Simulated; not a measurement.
# How long does CCSD(T) take for CH2ClNSe?

CH2ClNSe (SMILES NC(Cl)=[Se]) has 6 atoms, and is taken here as neutral and with spin multiplicity 1. A run at the CCSD(T)/def2-SVP level (88 basis functions) took 8.1 s, on 1 thread of an AMD EPYC 9R45 (Zen 5). Every run below took under five minutes.

Neighbour distances: C–Se 1.78 Å, C–Cl 1.74 Å, C–N 1.33 Å, N–H 1.01 Å. Single points, computed with an electronic-structure code. Settings: def2-SVP (88 functions). Hardware for each run: 1 thread of an AMD EPYC 9R45 (Zen 5).

| Method | Energy (hartree) | Correlation energy (hartree) | HOMO–LUMO gap (eV) | Wall time | Notes |
| --- | --- | --- | --- | --- | --- |
| PBE | −2954.64650 | – | 2.85 | 2.0 s |  |
| revPBE | −2954.99694 | – | 2.86 | 2.0 s |  |
| r²SCAN | −2955.21788 | – | 3.17 | 3.9 s |  |
| HF | −2952.29346 | – | 10.94 | 1.0 s |  |
| B3LYP | −2955.34669 | – | 4.37 | 2.5 s |  |
| HSE06 | −2954.75082 | – | 4.03 | 2.8 s |  |
| ωB97M-V | −2955.11042 | – | 9.04 | 21 s |  |
| B2PLYP | −2954.66424 | – | – | 3.9 s | 16 frozen orbitals |
| MP2 | −2952.96191 | −0.66845 | – | 1.3 s | 16 frozen orbitals |
| RPA@PBE | −2953.26276 | −1.01051 | – | 4.2 s | 16 frozen orbitals |
| CCSD(T) | −2953.00488 | −0.71142 | – | 8.1 s | 16 frozen orbitals |

On like hardware and at like settings, ωB97M-V took about 10 times as long as PBE, B2PLYP about 1.9 times and RPA@PBE about 2.1 times. No ratio to PBE is drawn for MP2 or CCSD(T), since the runs differ in settings. MP2 gives 94 % of the correlation energy of CCSD(T).

Neighbour distances at the start: C–Se 1.79 Å, C–Cl 1.77 Å, C–N 1.35 Å, N–H 1.02 Å. Geometry optimisations, computed with an electronic-structure code. Settings: def2-TZVP (159 functions).

| Method | Energy (hartree) | Correlation energy (hartree) | Dipole (D) | Wall time | Hardware |
| --- | --- | --- | --- | --- | --- |
| PBE0-D4 | −2955.32381 | – | 4.10 | 66 s | 1 thread, Arm Neoverse V1 |
| MP2 | −2953.67687 | −0.81847 | – | 3.5 min | 1 thread, Arm Neoverse N1 |

No cost ratio is given, since the runs differ in hardware.

The CCSD(T)/def2-SVP run was launched with `dft run molecule.yaml --threads 1 --pin off --max-ram 2610MiB --events-out events.jsonl --progress --plain --runs-dir runs`.

Each time is the wall time of a single run on a host shared with other jobs, which makes it rough. The program was a development build of December 2026, and later builds may differ in speed. Unless noted, its times include a search for a lower state from other starts. Results belong to these settings; their convergence is not shown here.
